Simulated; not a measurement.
Timings for Zn2Se: PBE, RPA@PBE and more

Zn2Se has 3 atoms, and is taken here as neutral and with spin multiplicity 3, which need not be its ground state. A run at the RPA@PBE/def2-TZVP level (144 basis functions) took 2.1 s, on 4 threads of an Intel Xeon Platinum 8581C (Emerald Rapids), building on an earlier run.

Neighbour distances: Zn–Se 2.37 Å. Single points, run with an electronic-structure code. Settings: unrestricted; no search from other starts. Each one ran with 4 threads of an Intel Xeon Platinum 8581C (Emerald Rapids).

Method      Basis                      Energy (hartree)  Correlation energy (hartree)  Wall time  Notes
LDA         def2-TZVP (144 functions)  −5951.15511       –                             0.80 s     started from an earlier run
PBE-D4      def2-TZVP (144 functions)  −5959.47226       –                             1.3 s      started from an earlier run
B97M-V      def2-TZVP (144 functions)  −5959.19818       –                             4.4 s      started from an earlier run
r²SCAN-D4   def2-TZVP (144 functions)  −5960.32094       –                             2.6 s      started from an earlier run
HF          6-31G (81 functions)       −5954.49658       –                             0.90 s
PBE0-D4     def2-TZVP (144 functions)  −5959.58331       –                             2.4 s      started from an earlier run
r²SCAN0-D4  def2-TZVP (144 functions)  −5960.23984       –                             3.9 s      started from an earlier run
ωB97X-V     def2-TZVP (144 functions)  −5959.78532       –                             5.5 s      started from an earlier run
RPA@PBE     def2-TZVP (144 functions)  −5956.79182       −1.39188                      2.1 s      27 frozen orbitals; started from an earlier run

No ratio to PBE-D4/def2-TZVP is drawn for the higher levels, because of a start from an earlier run.

The RPA@PBE/def2-TZVP run was launched with:
    dft run in.yaml --threads 4 --pin off --events-out ev --progress --plain --max-ram 3916MiB

Each time is the wall time of a single run on a host shared with other jobs, which makes it rough. The program was a development build of December 2026, and later builds may differ in speed. The results hold for the settings shown, and need not be converged.
